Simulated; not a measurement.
# AlSiPNH4F at 11 levels of theory: results, times and hardware

AlSiPNH4F has 9 atoms, and is taken here as neutral and with spin multiplicity 1. A run at the CCSD(T)/def2-TZVPP level (244 basis functions) took 1.8 min, on 4 threads of an Arm Neoverse V1. Every run below took under five minutes.

Neighbour distances include: Al–P 2.43 Å, Al–Si 2.55 Å, Si–F 1.60 Å, P–N 1.78 Å. Single points, run with an electronic-structure code. Settings: def2-TZVPP (244 functions). Hardware for each run: 4 threads of an Arm Neoverse V1.

| Method | Energy (hartree) | Correlation energy (hartree) | HOMO–LUMO gap (eV) | Dipole (D) | Wall time | Notes |
| --- | --- | --- | --- | --- | --- | --- |
| LDA | −1025.88719 | – | 2.88 | – | 1.5 s |  |
| BLYP-D4 | −1030.44127 | – | 2.92 | – | 2.3 s |  |
| B97M-V | −1030.18574 | – | 3.26 | – | 9.0 s |  |
| r²SCAN-D4 | −1030.29590 | – | 3.18 | 2.24 | 5.5 s | also forces |
| HSE06-D4 | −1029.90132 | – | 3.94 | – | 3.7 s |  |
| PBE0-D4 | −1029.92791 | – | 4.70 | – | 3.4 s |  |
| r²SCANh-D4 | −1030.28085 | – | 3.84 | – | 6.0 s |  |
| PBE-QIDH | −1029.63739 | – | – | – | 6.5 s | 17 frozen orbitals |
| MP2 | −1028.76880 | −0.79746 | – | – | 9.0 s | 17 frozen orbitals; also forces |
| RPA@PBE | −1029.22471 | −1.32818 | – | – | 5.0 s | 17 frozen orbitals |
| CCSD(T) | −1028.84568 | −0.87434 | – | – | 1.8 min | 17 frozen orbitals |

On like hardware and at like settings, PBE-QIDH took about 4.3 times as long as LDA, RPA@PBE about 3.3 times and CCSD(T) about 71 times. No ratio to LDA is drawn for r²SCAN-D4 or MP2, since the runs differ in settings. MP2 gives 91 % of the correlation energy of CCSD(T).

The CCSD(T) run was launched with `dft run in.yaml --threads 4 --pin off --events-out ev --progress --plain --max-ram 10444MiB`.

Times are wall-clock times, each measured once on a shared host, where other jobs can slow it. The program was a development build of December 2026, and later builds may differ in speed. Unless noted, its times include a search for a lower state from other starts. The results hold for the settings shown, and need not be converged.
